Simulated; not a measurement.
# What HF and r²SCAN cost for C4H4F2N2

C4H4F2N2 (SMILES FC(F)C1=NCC=N1) has 12 atoms, and is taken here as neutral and with spin multiplicity 1. A run at the r²SCAN-D4/def2-SVP level (132 basis functions) finished in 1.5 s, on 4 threads of an Arm Neoverse V1.

Neighbour distances: C–F 1.35 Å, C–N 1.28 to 1.43 Å, C–C 1.50 Å, C–H 1.07 to 1.10 Å. Single points, run with an electronic-structure code. Each run used 4 threads of an Arm Neoverse V1.
- r²SCAN-D4 (def2-SVP, 132 functions; no search from other starts): 1.5 s; energy −463.39806 hartree
- HF (STO-3G, 44 functions): 0.16 s; energy −455.45391 hartree

No cost ratio is given, since the runs differ in settings.

The r²SCAN-D4/def2-SVP run was launched with `dft run input.yaml --threads 4 --pin off --max-ram 7830MiB --events-out events.jsonl --progress --plain --runs-dir runs`.

Times are wall-clock times, each measured once on a shared host, where other jobs can slow it. The times of the program are those of a development build of December 2026. Unless noted, its times include a search for a lower state from other starts. Results belong to these settings; their convergence is not shown here.
